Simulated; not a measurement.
# GaSiNH8O3: results and run times by method

GaSiNH8O3 (SMILES O[SiH2][NH2+][GaH-]([OH])[OH]) has 14 atoms, and is taken here as neutral and with spin multiplicity 1. A run at the r²SCAN-D4/def2-SVP level (146 basis functions) finished in 3.6 s, on 2 threads of an Intel Xeon Platinum 8259CL (Cascade Lake).

Neighbour distances include: Ga–O 1.74 to 1.79 Å, Ga–N 2.11 Å, Si–O 1.59 Å, Si–N 1.81 Å. Single points, run with an electronic-structure code. Hardware for each run: 2 threads of an Intel Xeon Platinum 8259CL (Cascade Lake).
- r²SCAN-D4 (def2-SVP, 146 functions; no search from other starts): 3.6 s; energy −2498.99715 hartree, HOMO–LUMO gap 6.34 eV
- HF (STO-3G, 55 functions): 0.73 s; energy −2466.48725 hartree

No cost ratio is given, since the runs differ in settings.

The r²SCAN-D4/def2-SVP run was launched with `dft run input.yaml --threads 2 --pin off --max-ram 6090MiB --events-out events.jsonl --progress --plain --runs-dir runs`.

Each time is the wall time of a single run on a shared host, where other jobs can slow it. The program was a development build of December 2026, and later builds may differ in speed. Unless noted, its times include a search for a lower state from other starts. The results hold for the settings shown, and need not be converged.
